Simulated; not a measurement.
AsSe: results and run times by method

AsSe has 2 atoms, and is taken here as neutral and with spin multiplicity 2. A run at the CCSD(T)/def2-QZVPP level (178 basis functions) needed 28 min, on 1 thread of an Arm Neoverse V2.

Neighbour distances: As–Se 2.39 Å. Single points, run with an electronic-structure code. Settings: def2-QZVPP (178 functions). Each one ran with 1 thread of an Arm Neoverse V2.

Method   Energy (hartree)  Correlation energy (hartree)  Wall time  Notes
BLYP     −4637.62271       –                             31 s       unrestricted
PBE      −4636.82880       –                             26 s       unrestricted
B97M-V   −4636.64787       –                             61 s       unrestricted
r²SCAN   −4637.48816       –                             71 s       unrestricted
HF       −4634.15090       –                             61 s       unrestricted
B3LYP    −4637.59142       –                             33 s       unrestricted
PBE0     −4636.95127       –                             37 s       unrestricted
ωB97M-V  −4637.24182       –                             47 s       unrestricted
B2PLYP   −4636.68311       –                             64 s       28 frozen orbitals; unrestricted
CCSD(T)  −4634.44529       −0.33288                      28 min     28 frozen orbitals; restricted open-shell

No ratio to PBE is drawn for the higher levels, because of different settings or searches for a lower state. ⟨S²⟩ of the unrestricted determinant reaches 1.60, against 0.75 for a pure spin state. The T1 diagnostic reaches 0.051, so coupled cluster is less dependable here than usual.

The CCSD(T) run was launched with:
    dft run in.yaml --threads 1 --pin off --events-out ev --progress --plain --max-ram 2393MiB

Times are wall-clock times, each measured once on a shared host, where other jobs can slow it. The times of the program are those of a development build of December 2026. Unless noted, its times include a search for a lower state from other starts. Results belong to these settings; their convergence is not shown here.
